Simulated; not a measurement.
# BH2OCl3: results and run times by method

BH2OCl3 has 7 atoms, and is taken here as neutral and with spin multiplicity 1. A geometry optimisation at the B3LYP/def2-SVP level (92 basis functions) took 27 s, on 2 threads of an Arm Neoverse V1. Every run below took under a minute.

Neighbour distances at the start: B–Cl 1.74 to 1.83 Å, O–H 0.97 to 0.98 Å. No bond of normal length joins BCl3 and H2O, which come within 2.57 Å. Geometry optimisation, computed with an electronic-structure code. Settings: def2-SVP (92 functions). B3LYP took 27 s on 2 threads of an Arm Neoverse V1. Result: energy −1481.54167 hartree, dipole 4.80 D.

Neighbour distances at the start: B–Cl 1.74 to 1.83 Å, O–H 0.97 to 0.99 Å. No bond of normal length joins BCl3 and H2O, which come within 2.58 Å. Geometry optimisation, run with an electronic-structure code. Settings: 6-31G* (91 functions). r²SCAN took 10 s on 2 threads of an AMD EPYC 9R45 (Zen 5). Result: energy −1481.80618 hartree, dipole 5.12 D.

The B3LYP/def2-SVP run was launched with `dft run input.yaml --threads 2 --pin off --max-ram 3072MiB --backend cpu --events-out ev --progress --plain --runs-dir out`.

Each time is the wall time of a single run on a host shared with other jobs, which makes it rough. The program was a development build of December 2026, and later builds may differ in speed. Unless noted, its times include a search for a lower state from other starts. The results hold for the settings shown, and need not be converged.
